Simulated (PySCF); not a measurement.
# AlBrCl at 5 levels of theory: results, times and hardware

AlBrCl (SMILES [Cl][Al][Br]) has 3 atoms, and is taken here as neutral and with spin multiplicity 4, which need not be its ground state. A run at the B2PLYP/STO-3G level (36 basis functions) took 10 s in PySCF, on 1 thread of an Arm Neoverse V1. Every run below took under a minute.

Neighbour distances: Al–Br 2.27 Å, Al–Cl 2.10 Å. Single points, computed with PySCF 2.14.0. Settings: STO-3G (36 functions); unrestricted. Each one ran with 1 thread of an Arm Neoverse V1.
- r²SCAN: 36 s; energy −3240.59082 hartree, dipole 2.31 D
- B3LYP: 29 s; energy −3240.50780 hartree, dipole 2.64 D
- M06-2X: 34 s; energy −3240.58494 hartree, dipole 3.71 D
- PBE0: 27 s; energy −3240.06550 hartree, dipole 2.84 D
- B2PLYP (19 frozen orbitals): 10 s; energy −3239.90475 hartree

With matching settings and hardware, PBE0 took about 0.76 times as long as r²SCAN, and B2PLYP about 0.29 times. A ratio under one can come from fewer iterations or a quieter host.

The B2PLYP run was launched with `OMP_NUM_THREADS=1 python input.py`.

Each time is the wall time of a single run on a shared host, where other jobs can slow it. The results hold for the settings shown, and need not be converged.
